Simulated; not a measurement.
# The cost of calculations on C2H9B

C2H9B has 12 atoms, and is taken here as neutral and with spin multiplicity 1. A run at the CCSD(T)/def2-TZVPP level (219 basis functions) finished in 76 s, on 2 threads of an Arm Neoverse V1.

Neighbour distances: C–C 1.52 Å, B–C 1.59 Å, C–H 1.09 to 1.10 Å, B–H 1.21 to 1.44 Å. No bond of normal length joins C2H8B and H, which come within 0.81 Å. Single points, computed with an electronic-structure code. Each run used 2 threads of an Arm Neoverse V1.

| Method | Basis | Energy (hartree) | Correlation energy (hartree) | HOMO–LUMO gap (eV) | Wall time | Notes |
| --- | --- | --- | --- | --- | --- | --- |
| LDA | def2-TZVPP (219 functions) | −105.36344 | – | – | 1.4 s |  |
| PBE-D4 | def2-TZVPP (219 functions) | −106.29493 | – | – | 2.5 s |  |
| B97M-V | def2-TZVPP (219 functions) | −106.47104 | – | – | 11 s |  |
| r²SCAN-D4 | def2-TZVPP (219 functions) | −106.38837 | – | – | 4.3 s |  |
| B3LYP-D4 | def2-TZVPP (219 functions) | −106.48816 | – | – | 2.7 s |  |
| PBE0-D4 | def2-TZVPP (219 functions) | −106.32295 | – | 9.42 | 2.6 s |  |
| ωB97M-V | def2-TZVPP (219 functions) | −106.37363 | – | – | 9.0 s |  |
| B2PLYP | def2-TZVPP (219 functions) | −106.34387 | – | – | 5.5 s | 3 frozen orbitals |
| MP2 | def2-QZVPP (441 functions) | −106.17526 | −0.54326 | – | 33 s | 3 frozen orbitals |
| RPA@PBE | def2-TZVPP (219 functions) | −106.51343 | −0.91666 | – | 6.0 s | 3 frozen orbitals |
| CCSD(T) | def2-TZVPP (219 functions) | −106.20558 | −0.57944 | – | 76 s | 3 frozen orbitals |

At the same numerical settings on the same kind of machine, B2PLYP/def2-TZVPP took about 2.2 times as long as PBE-D4/def2-TZVPP, RPA@PBE/def2-TZVPP about 2.4 times and CCSD(T)/def2-TZVPP about 31 times. No ratio to PBE-D4/def2-TZVPP is drawn for MP2/def2-QZVPP, since the runs differ in settings.

The CCSD(T)/def2-TZVPP run was launched with `dft run in.yaml --threads 2 --pin off --events-out ev --progress --plain --max-ram 4352MiB`.

Times are wall-clock times, each measured once on a shared host, where other jobs can slow it. The times of the program are those of a development build of December 2026. Unless noted, its times include a search for a lower state from other starts. The results hold for the settings shown, and need not be converged.
